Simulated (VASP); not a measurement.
# The cost of calculations on Br

The system is a crystal of composition Br. A run at the r²SCAN level (2 atoms, 6×6×6 k mesh) took 67 s in VASP, with 1 MPI rank on an AMD EPYC 9R45 (Zen 5). Every run below took under five minutes.

Cell: 2 atoms, space group I4_1/amd, edges of 4.700 Å, angles of 97.4°, 97.4° and 137.8°, 32.52 Å³ per atom. Single points with forces and stress, computed with VASP 6.6.1. Settings: plane waves to 520 eV with PAW (Br); a 6×6×6 k mesh; no spin polarisation.
- PBEsol: 23 s with 1 MPI rank on an Intel Xeon 6975P-C (Granite Rapids); no gap, pressure −3.9 GPa
- r²SCAN: 67 s with 1 MPI rank on an AMD EPYC 9R45 (Zen 5); no gap, pressure −2.6 GPa

No ratio is drawn from the two times, since the runs differ in hardware. The time of r²SCAN includes a first step with PBE, which took 13 s.

Each step of the r²SCAN run was launched with `mpirun -np 1 vasp_std > vasp.out`.

Each time is the wall time of a single run on a host shared with other jobs, which makes it rough. The results hold for the settings shown, and need not be converged.
